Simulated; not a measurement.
The cost of calculations on C2H6FNSn

C2H6FNSn (SMILES N=C(F)[CH2][SnH3]) has 11 atoms, and is taken here as neutral and with spin multiplicity 3, which need not be its ground state. A run at the CAM-B3LYP/def2-TZVPP level (258 basis functions) needed 13 s, on 4 threads of an Intel Xeon Platinum 8488C (Sapphire Rapids).

Neighbour distances include: Sn–C 2.17 Å, C–F 1.36 Å, C–N 1.25 Å, C–C 1.47 Å. Single point, run with an electronic-structure code. Settings: def2-TZVPP (258 functions); unrestricted; scalar-relativistic; core potential. CAM-B3LYP took 13 s on 4 threads of an Intel Xeon Platinum 8488C (Sapphire Rapids). Result: energy −448.61994 hartree.

Another geometry was used too. Neighbour distances include: Sn–C 2.14 Å, C–F 1.25 Å, C–N 1.54 Å, C–C 1.44 Å. The geometry need not be a minimum. Single point with forces, computed with an electronic-structure code. Settings: def2-TZVPD (261 functions); unrestricted; scalar-relativistic; core potential. BLYP-D4 took 5.5 s on 4 threads of an Intel Xeon Platinum 8488C (Sapphire Rapids). Result: energy −448.50024 hartree, dipole 2.36 D.

The CAM-B3LYP/def2-TZVPP run was launched with:
    dft run in.yaml --threads 4 --pin off --events-out ev --progress --plain --max-ram 10444MiB

Each time is the wall time of a single run on a host shared with other jobs, which makes it rough. The program was a development build of December 2026, and later builds may differ in speed. Unless noted, its times include a search for a lower state from other starts. Results belong to these settings; their convergence is not shown here.
